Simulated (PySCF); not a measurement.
# What BP86 and CAM-B3LYP cost for C3EuN3

C3EuN3 has 7 atoms, and is taken here with a charge of −1 and with spin multiplicity 1. A run at the CAM-B3LYP level (115 basis functions) needed 7.5 s in PySCF, on 2 threads of an Arm Neoverse V2, building on an earlier run.

Neighbour distances: Eu–N 2.47 Å, C–N 1.18 Å. Single points with forces, run with PySCF 2.14.0. Settings: Eu lcecp-0-SVP with ECP53, N def2-SVP, C def2-SVP (115 functions); density fitting; 7 f electrons in the core, outside the multiplicity; started from an earlier run. Each run used 2 threads of an Arm Neoverse V2.
- BP86: 5.4 s; energy −307.89445 hartree, HOMO–LUMO gap 4.11 eV
- CAM-B3LYP: 7.5 s; energy −307.68966 hartree, HOMO–LUMO gap 8.09 eV

No ratio is drawn from the two times, because of a start from an earlier run.

The CAM-B3LYP run was launched with `OMP_NUM_THREADS=2 python run.py`.

Times are wall-clock times, each measured once on a shared host, where other jobs can slow it. Results belong to these settings; their convergence is not shown here.
